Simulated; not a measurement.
# Ga2H4S2F2: results and run times by method

Ga2H4S2F2 has 10 atoms, and is taken here as neutral and with spin multiplicity 1. A run at the CCSD(T)/def2-SVP level (148 basis functions) took 52 s, on 2 threads of an Arm Neoverse V2. Every run below took under a minute.

Neighbour distances: Ga–S 2.20 to 2.45 Å, Ga–F 1.77 to 1.97 Å, Ga–H 1.54 to 1.55 Å, S–H 1.35 to 1.36 Å. Single points, computed with an electronic-structure code. Each one ran with 2 threads of an Arm Neoverse V2.

| Method | Basis | Energy (hartree) | Correlation energy (hartree) | HOMO–LUMO gap (eV) | Dipole (D) | Wall time | Notes |
| --- | --- | --- | --- | --- | --- | --- | --- |
| PBE0 | def2-SVPD (208 functions) | −4846.53974 | – | 6.71 | 3.93 | 11 s | also forces |
| MP2 | def2-TZVPP (298 functions) | −4844.41284 | −1.32504 | – | – | 14 s | 30 frozen orbitals |
| CCSD(T) | def2-SVP (148 functions) | −4843.18869 | −1.12473 | – | – | 52 s | 30 frozen orbitals |

No ratio to PBE0/def2-SVPD is drawn for MP2/def2-TZVPP or CCSD(T)/def2-SVP, since the runs differ in settings.

Another geometry was used too. Neighbour distances: Ga–S 2.20 to 2.51 Å, Ga–F 1.74 to 2.06 Å, Ga–H 1.51 to 1.55 Å, S–H 1.34 Å. Single point, computed with an electronic-structure code. Settings: def2-SVP (148 functions); no search from other starts. r²SCAN-D4 took 3.9 s on 2 threads of an Arm Neoverse V2. Result: energy −4847.33425 hartree, HOMO–LUMO gap 5.45 eV.

The CCSD(T)/def2-SVP run was launched with `dft run input.yaml --threads 2 --pin off --max-ram 6090MiB --events-out events.jsonl --progress --plain --runs-dir runs`.

Each time is the wall time of a single run on a shared host, where other jobs can slow it. The times of the program are those of a development build of December 2026. Unless noted, its times include a search for a lower state from other starts. Results belong to these settings; their convergence is not shown here.
